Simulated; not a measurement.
# What HF and r²SCAN cost for NH3O2

NH3O2 has 6 atoms, and is taken here as neutral and with spin multiplicity 1. A run at the r²SCAN-D4/def2-SVP level (57 basis functions) finished in 1.8 s, on 1 thread of an Intel Xeon at 2.5 GHz (Skylake/Cascade Lake). Every run below took under ten seconds.

Neighbour distances: N–O 1.28 Å, O–H 0.96 to 1.01 Å. No bond of normal length joins NHO and H2O, which come within 1.90 Å. Single points, run with an electronic-structure code. Hardware for each run: 1 thread of an Intel Xeon at 2.5 GHz (Skylake/Cascade Lake).

| Method | Basis | Energy (hartree) | Wall time | Notes |
| --- | --- | --- | --- | --- |
| r²SCAN-D4 | def2-SVP (57 functions) | −206.55351 | 1.8 s | no search from other starts |
| HF | STO-3G (18 functions) | −202.99117 | 0.43 s |  |

No cost ratio is given, since the runs differ in settings.

The r²SCAN-D4/def2-SVP run was launched with `dft run input.yaml --threads 1 --pin off --max-ram 2610MiB --events-out events.jsonl --progress --plain --runs-dir runs`.

Each time is the wall time of a single run on a host shared with other jobs, which makes it rough. The program was a development build of December 2026, and later builds may differ in speed. Unless noted, its times include a search for a lower state from other starts. Results belong to these settings; their convergence is not shown here.
